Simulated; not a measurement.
# How long does r²SCAN take for Si2PF?

Si2PF (SMILES FP1[Si]#[Si]1) has 4 atoms, and is taken here as neutral and with spin multiplicity 1. A run at the r²SCAN-D4/def2-SVP level (68 basis functions) finished in 1.4 s, on 1 thread of an Intel Xeon 6975P-C (Granite Rapids).

Neighbour distances: Si–P 2.33 Å, Si–Si 2.37 Å, P–F 1.71 Å. Single points, run with an electronic-structure code. Each one ran with 1 thread of an Intel Xeon 6975P-C (Granite Rapids).

| Method | Basis | Energy (hartree) | Wall time | Notes |
| --- | --- | --- | --- | --- |
| r²SCAN-D4 | def2-SVP (68 functions) | −1019.57381 | 1.4 s | no search from other starts |
| HF | STO-3G (32 functions) | −1005.98330 | 0.14 s |  |

No ratio is drawn from the two times, since the runs differ in settings.

The r²SCAN-D4/def2-SVP run was launched with `dft run input.yaml --threads 1 --pin off --max-ram 2610MiB --events-out events.jsonl --progress --plain --runs-dir runs`.

Each time is the wall time of a single run on a host shared with other jobs, which makes it rough. The program was a development build of December 2026, and later builds may differ in speed. Unless noted, its times include a search for a lower state from other starts. The results hold for the settings shown, and need not be converged.
